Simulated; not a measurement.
How long does PBE0 take for Zn2H2Cl2?

Zn2H2Cl2 has 6 atoms, and is taken here with a charge of +1 and with spin multiplicity 2. A run at the PBE0-D4/def2-TZVP level (182 basis functions) needed 9.0 s, on 4 threads of an Intel Xeon Platinum 8259CL (Cascade Lake), building on an earlier run. Every run below took under a minute.

Neighbour distances: Zn–Zn 2.42 Å, Zn–Cl 2.12 Å, Zn–H 1.65 Å. Single points, run with an electronic-structure code. Settings: def2-TZVP (182 functions); unrestricted; no search from other starts; started from an earlier run. Hardware for each run: 4 threads of an Intel Xeon Platinum 8259CL (Cascade Lake).

Method     Energy (hartree)  Wall time
PBE-D4     −4479.24369       4.5 s
r²SCAN-D4  −4480.06427       11 s
PBE0-D4    −4479.33848       9.0 s

No ratio to PBE-D4 is drawn for r²SCAN-D4 or PBE0-D4, because of a start from an earlier run.

The PBE0-D4 run was launched with:
    dft run in.yaml --threads 4 --pin off --events-out ev --progress --plain --max-ram 3916MiB

Each time is the wall time of a single run on a host shared with other jobs, which makes it rough. The times of the program are those of a development build of December 2026. The results hold for the settings shown, and need not be converged.
